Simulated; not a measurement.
# AlGeN2H2F: results and run times by method

AlGeN2H2F has 7 atoms, and is taken here as neutral and with spin multiplicity 1. A run at the r²SCAN-D4/def2-SVP level (102 basis functions) took 2.5 s, on 2 threads of an Intel Xeon Platinum 8375C (Ice Lake). Every run below took under ten seconds.

Neighbour distances include: Ge–N 1.75 to 1.93 Å, Al–F 1.65 Å, Al–N 1.84 to 1.93 Å, N–N 1.56 Å. Single points, computed with an electronic-structure code. Each run used 2 threads of an Intel Xeon Platinum 8375C (Ice Lake).

| Method | Basis | Energy (hartree) | HOMO–LUMO gap (eV) | Wall time | Notes |
| --- | --- | --- | --- | --- | --- |
| r²SCAN-D4 | def2-SVP (102 functions) | −2529.40045 | 3.31 | 2.5 s | no search from other starts |
| HF | STO-3G (44 functions) | −2497.49776 | – | 0.45 s |  |

No cost ratio is given, since the runs differ in settings.

The r²SCAN-D4/def2-SVP run was launched with `dft run input.yaml --threads 2 --pin off --max-ram 4350MiB --events-out events.jsonl --progress --plain --runs-dir runs`.

Times are wall-clock times, each measured once on a shared host, where other jobs can slow it. The program was a development build of December 2026, and later builds may differ in speed. Unless noted, its times include a search for a lower state from other starts. The results hold for the settings shown, and need not be converged.
